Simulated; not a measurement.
# Timings for C3H10BGeN: r²SCAN and PBE0

C3H10BGeN (SMILES N[B]1CC[CH2][GeH2]1) has 16 atoms, and is taken here as neutral and with spin multiplicity 3, which need not be its ground state. A run at the PBE0/def2-SVPD level (218 basis functions) finished in 14 s, on 4 threads of an Arm Neoverse V1. Every run below took under a minute.

Neighbour distances include: Ge–C 2.00 Å, B–Ge 2.08 Å, C–C 1.54 to 1.55 Å, B–N 1.39 Å. Single point, run with an electronic-structure code. Settings: def2-SVPD (218 functions); unrestricted. PBE0 took 14 s on 4 threads of an Arm Neoverse V1. Result: energy −2275.92513 hartree.

Another geometry was used too. Neighbour distances include: Ge–C 1.99 Å, B–Ge 2.02 Å, C–C 1.53 to 1.54 Å, B–N 1.38 Å. Single point, computed with an electronic-structure code. Settings: def2-SVP (152 functions); unrestricted; no search from other starts. r²SCAN-D4 took 5.4 s on 4 threads of an Arm Neoverse V1. Result: energy −2276.27822 hartree.

The PBE0/def2-SVPD run was launched with `dft run input.yaml --threads 4 --pin off --max-ram 7830MiB --events-out events.jsonl --progress --plain --runs-dir runs`.

Times are wall-clock times, each measured once on a shared host, where other jobs can slow it. The times of the program are those of a development build of December 2026. Unless noted, its times include a search for a lower state from other starts. Results belong to these settings; their convergence is not shown here.
